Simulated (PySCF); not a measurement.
The cost of calculations on C5H12GeO2

C5H12GeO2 (SMILES C=[C](C)[GeH]([O]C)[O]C) has 20 atoms, and is taken here as neutral and with spin multiplicity 1. An NMR calculation at the PBE0/pcSseg-1 level (220 basis functions) finished in 1.8 min in PySCF, on 1 thread of an Intel Xeon at 2.5 GHz. Every run below took under five minutes.

Neighbour distances include: Ge–O 1.77 to 1.78 Å, Ge–C 1.94 Å, C–O 1.40 Å, C–C 1.34 to 1.50 Å. NMR calculations, run with PySCF 2.14.0 (with in-house routines). Settings: pcSseg-1 (220 functions); density fitting. Each one ran with 1 thread of an Intel Xeon at 2.5 GHz.

Method  Mean C shielding (ppm)  Mean H shielding (ppm)  HOMO–LUMO gap (eV)  Wall time  Notes
KT3     103.8                   27.63                   4.99                2.6 min
PBE0    101.2                   27.56                   7.29                1.8 min    also field gradients

No ratio is drawn from the two times, since the runs differ in settings.

Each time is the wall time of a single run on a shared host, where other jobs can slow it. The results hold for the settings shown, and need not be converged.
